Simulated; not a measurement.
# Timings for C4H9BSi: r²SCAN, CCSD(T) and more

C4H9BSi (SMILES B[Si](C)(C)C#C) has 15 atoms, and is taken here as neutral and with spin multiplicity 1. A run at the CCSD(T)/def2-SVP level (133 basis functions) took 21 s, on 2 threads of an Arm Neoverse V2.

Neighbour distances include: Si–C 1.85 to 1.89 Å, B–Si 2.02 Å, C–C 1.22 Å, C–H 1.08 to 1.10 Å. Single points, run with an electronic-structure code. Each one ran with 2 threads of an Arm Neoverse V2.

| Method | Basis | Energy (hartree) | Correlation energy (hartree) | Wall time | Notes |
| --- | --- | --- | --- | --- | --- |
| MP2 | def2-TZVPP (323 functions) | −471.21814 | −0.87431 | 9.9 s | 10 frozen orbitals |
| CCSD(T) | def2-SVP (133 functions) | −470.85100 | −0.81314 | 21 s | 10 frozen orbitals |

No ratio is drawn from the two times, since the runs differ in settings.

Another geometry was used too. Neighbour distances include: Si–C 1.87 to 1.92 Å, B–Si 1.96 Å, C–C 1.20 Å, C–H 1.05 to 1.09 Å. Single point, run with an electronic-structure code. Settings: def2-SVP (133 functions); no search from other starts. r²SCAN-D4 took 2.3 s on 2 threads of an Arm Neoverse V2. Result: energy −471.72470 hartree, HOMO–LUMO gap 3.55 eV.

The CCSD(T)/def2-SVP run was launched with `dft run input.yaml --threads 2 --pin off --max-ram 5220MiB --events-out events.jsonl --progress --plain --runs-dir runs`.

Times are wall-clock times, each measured once on a host shared with other jobs, which makes it rough. The program was a development build of December 2026, and later builds may differ in speed. Unless noted, its times include a search for a lower state from other starts. Results belong to these settings; their convergence is not shown here.
